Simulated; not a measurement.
# Timings for AmTe: PBE and r²SCAN

The system is a crystal of composition AmTe. A run at the r²SCAN level (2 atoms, 10×10×10 k mesh) needed 19 s, on 2 threads of an AMD EPYC 7R43 (Zen 3). Every run below took under a minute.

Cell: 2 atoms, space group Fm-3m, edges of 4.550 Å, angles of 60°, 33.30 Å³ per atom. Single points with forces and stress, computed with an electronic-structure code. Settings: a 10×10×10 k mesh. Each one ran with 2 threads of an AMD EPYC 7R43 (Zen 3).

| Method | Basis | Gap (eV) | Pressure (GPa) | Net moment (μB) | Wall time | Notes |
| --- | --- | --- | --- | --- | --- | --- |
| PBE | PAW, 420 eV | none | −7.4 | – | 2.0 s | no spin polarisation |
| r²SCAN | PAW, 500 eV | none | 0.8 | 7.00 | 19 s | spin-polarised; also populations and fields on a grid |

No cost ratio is given, since the runs differ in settings.

The r²SCAN run was launched with `dft run input.yaml --threads 2 --pin off --max-ram 3072MiB --backend cpu --events-out ev --progress --plain --runs-dir out`.

Times are wall-clock times, each measured once on a host shared with other jobs, which makes it rough. The times of the program are those of a development build of December 2026. With spin, its times can include a search for a lower state. Some runs may not have reached the lowest state. Results belong to these settings; their convergence is not shown here.
